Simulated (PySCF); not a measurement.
# Timings for C2H6CuO2: LDA, PBE0 and more

C2H6CuO2 has 11 atoms, and is taken here with a charge of +1 and with spin multiplicity 1. A run at the PBE0-D3(BJ)/def2-TZVP level (205 basis functions) took 12 s in PySCF, on 1 thread of an Arm Neoverse V1. Every run below took under a minute.

Neighbour distances include: Cu–O 2.04 Å, C–O 1.43 Å, C–C 1.51 Å, O–H 0.97 Å. Single points, computed with PySCF 2.14.0 (with in-house routines). Settings: def2-TZVP (205 functions); density fitting. Each run used 1 thread of an Arm Neoverse V1.
- LDA: 26 s; energy −1866.08450 hartree, HOMO–LUMO gap 2.21 eV
- BLYP-D3(BJ): 29 s; energy −1870.69102 hartree, HOMO–LUMO gap 2.04 eV
- BHandHLYP: 12 s; energy −1870.47536 hartree, HOMO–LUMO gap 8.24 eV
- PBE0-D3(BJ): 12 s; energy −1870.15878 hartree, HOMO–LUMO gap 5.30 eV

With matching settings and hardware, PBE0-D3(BJ) took about 0.46 times as long as LDA. A ratio under one can come from fewer iterations or a quieter host.

Times are wall-clock times, each measured once on a host shared with other jobs, which makes it rough. The results hold for the settings shown, and need not be converged.
